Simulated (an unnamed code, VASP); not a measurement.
# Ga2AsN: results and run times by method

The system is a crystal of composition Ga2AsN. A run at the HSE06 level (8 atoms, 4×4×4 k mesh) finished in 2.1 min in the unnamed code, on 4 threads of an Arm Neoverse V2.

Cell: 8 atoms, space group I-42d, edges of 6.146 Å, angles of 131°, 131° and 71.8°, 16.17 Å³ per atom. Single points with forces, stress and bands on a path, run with the unnamed code. Settings: no spin polarisation. Hardware for each run: 4 threads of an Arm Neoverse V2.

| Method | Basis | k mesh | Gap (eV) | Pressure (GPa) | Largest force (eV/Å) | Wall time | Notes |
| --- | --- | --- | --- | --- | --- | --- | --- |
| PBE | PAW, 420 eV | 8×8×8 | 0.62 | 3.9 | 0.067 | 15 s |  |
| r²SCAN | PAW, 500 eV | 8×8×8 | 1.00 | 0.0 | 0.001 | 21 s |  |
| HSE06 | PAW, 420 eV | 4×4×4 | 1.53 | 0.2 | 0.091 | 2.1 min | also fields on a grid |
| PBE0 | PAW, 420 eV | 4×4×4 | 2.16 | 0.0 | 0.076 | 2.3 min | also fields on a grid |

No ratio to PBE is drawn for r²SCAN, HSE06 or PBE0, since the runs differ in settings.

Starting cell: 8 atoms, space group I-42d, edges of 6.210 Å, angles of 130.8°, 130.8° and 72.1°, 16.76 Å³ per atom. Relaxation of cell and atoms, computed with VASP 6.6.1. Settings: plane waves to 600 eV with PAW (As, Ga_d, N); a 6×6×6 k mesh; no spin polarisation. r²SCAN result: relaxed volume 16.22 Å³/atom, gap 0.97 eV.

The HSE06 run was launched with `dft run input.yaml --threads 4 --pin off --max-ram 6451MiB --backend cpu --events-out ev --progress --plain --runs-dir out`.

Times are wall-clock times, each measured once on a shared host, where other jobs can slow it. The times of the unnamed code are those of a development build of December 2026. Gaps are read on the k mesh, which can miss the band edges. The results hold for the settings shown, and need not be converged.
